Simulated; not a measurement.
# What r²SCAN and PBE0 cost for CH8GeN

CH8GeN (SMILES [CH3][GeH2][NH3+]) has 11 atoms, and is taken here with a charge of +1 and with spin multiplicity 3, which need not be its ground state. A run at the PBE0/def2-TZVPD level (200 basis functions) needed 30 s, on 2 threads of an Arm Neoverse V1. Every run below took under a minute.

Neighbour distances include: Ge–N 2.07 Å, Ge–C 1.94 Å, Ge–H 1.54 Å, N–H 1.02 Å. Single point, run with an electronic-structure code. Settings: def2-TZVPD (200 functions); unrestricted. PBE0 took 30 s on 2 threads of an Arm Neoverse V1. Result: energy −2173.84810 hartree.

Another geometry was used too. Neighbour distances include: Ge–N 2.08 Å, Ge–C 1.95 Å, Ge–H 1.50 Å, N–H 1.02 Å. Single point, run with an electronic-structure code. Settings: def2-SVP (100 functions); unrestricted; no search from other starts. r²SCAN-D4 took 3.6 s on 2 threads of an Arm Neoverse V1. Result: energy −2173.78639 hartree.

The PBE0/def2-TZVPD run was launched with `dft run input.yaml --threads 2 --pin off --max-ram 4350MiB --events-out events.jsonl --progress --plain --runs-dir runs`.

Each time is the wall time of a single run on a host shared with other jobs, which makes it rough. The times of the program are those of a development build of December 2026. Unless noted, its times include a search for a lower state from other starts. Results belong to these settings; their convergence is not shown here.
